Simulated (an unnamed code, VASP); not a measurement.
The cost of calculations on VGe2

The system is a crystal of composition VGe2. A relaxation of cell and atoms at the r²SCAN level (3 atoms, 18×18×18 k mesh) took 3.2 h in VASP, with 1 MPI rank on an AMD EPYC (Zen 5).

Starting cell: 3 atoms, space group I4/mmm, edges of 4.646 Å, angles of 138.8°, 138.8° and 59.8°, 14.38 Å³ per atom. Relaxation of cell and atoms, computed with VASP 6.6.1. Settings: plane waves to 550 eV with PAW (Ge_d, V_sv); an 18×18×18 k mesh; no spin polarisation. r²SCAN took 3.2 h with 1 MPI rank on an AMD EPYC (Zen 5). Result: relaxed volume 14.48 Å³/atom, no gap.

The time of r²SCAN includes a first relaxation with PBE, which took 62 min.

Starting cell: 3 atoms, space group I4/mmm, edges of 4.644 Å, angles of 139°, 139° and 59.4°, 14.24 Å³ per atom. Relaxation of cell and atoms, run with the unnamed code. Settings: plane waves to 420 eV with PAW; an 18×18×18 k mesh; no spin polarisation; PBEsol. Result: relaxed volume 14.28 Å³/atom, no gap.

Each step of the r²SCAN run was launched with:
    mpirun -np 1 vasp_std > vasp.out

Each time is the wall time of a single run on a shared host, where other jobs can slow it. The unnamed code was a development build of December 2026. The results hold for the settings shown, and need not be converged.
